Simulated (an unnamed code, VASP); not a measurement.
# What PBE and HSE06 cost for Al3Bi2Sb

The system is a crystal of composition Al3Bi2Sb. A run at the HSE06 level (6 atoms, 6×6×2 k mesh) took 44 s in the unnamed code, on one NVIDIA H100 GPU and 2 threads of an AMD EPYC 7R13 (Zen 3).

Cell: 6 atoms, space group P3m1, edges of 4.457, 4.457 and 10.901 Å, angles of 90°, 90° and 120°, 31.26 Å³ per atom. Single points with forces, stress and bands on a path, run with the unnamed code. Settings: a 6×6×2 k mesh; no spin polarisation.

| Method | Basis | Gap (eV) | Pressure (GPa) | Largest force (eV/Å) | Wall time | Hardware | Notes |
| --- | --- | --- | --- | --- | --- | --- | --- |
| PBE | PAW, 420 eV | 0.16 | 1.3 | 0.026 | 4.6 s | 2 threads, Arm Neoverse V2 |  |
| r²SCAN | PAW, 500 eV | 0.61 | 0.0 | 0.001 | 8.1 s | 2 threads, AMD EPYC 7R13 (Zen 3) | also fields on a grid |
| HSE06 | PAW, 420 eV | 0.76 | −0.3 | 0.012 | 44 s | 1 × NVIDIA H100 + 2 threads, AMD EPYC 7R13 (Zen 3) | also fields on a grid |
| PBE0 | PAW, 420 eV | 1.30 | −0.4 | 0.013 | 46 s | 1 × NVIDIA H100 + 2 threads, AMD EPYC 7R13 (Zen 3) |  |

No ratio to PBE is drawn for r²SCAN, HSE06 or PBE0, since the runs differ in hardware or settings. From PBE to HSE06 the gap goes from 0.16 to 0.76 eV.

Starting cell: 6 atoms, space group P3m1, edges of 4.503, 4.503 and 11.021 Å, angles of 90°, 90° and 120°, 32.26 Å³ per atom. Relaxation of cell and atoms, computed with VASP 6.6.1. Settings: plane waves to 550 eV with PAW (Al, Bi_d, Sb); a 6×6×2 k mesh; no spin polarisation. r²SCAN result: relaxed volume 31.22 Å³/atom, gap 0.60 eV.

r²SCAN includes a first relaxation with PBE.

Each step of the r²SCAN (VASP) run was launched with `mpirun -np 1 vasp_std > vasp.out`.

Times are wall-clock times, each measured once on a shared host, where other jobs can slow it. Other jobs may have used the GPU too. The unnamed code was a development build of December 2026, and later builds may differ in speed. Gaps are read on the k mesh, which can miss the band edges. The results hold for the settings shown, and need not be converged.
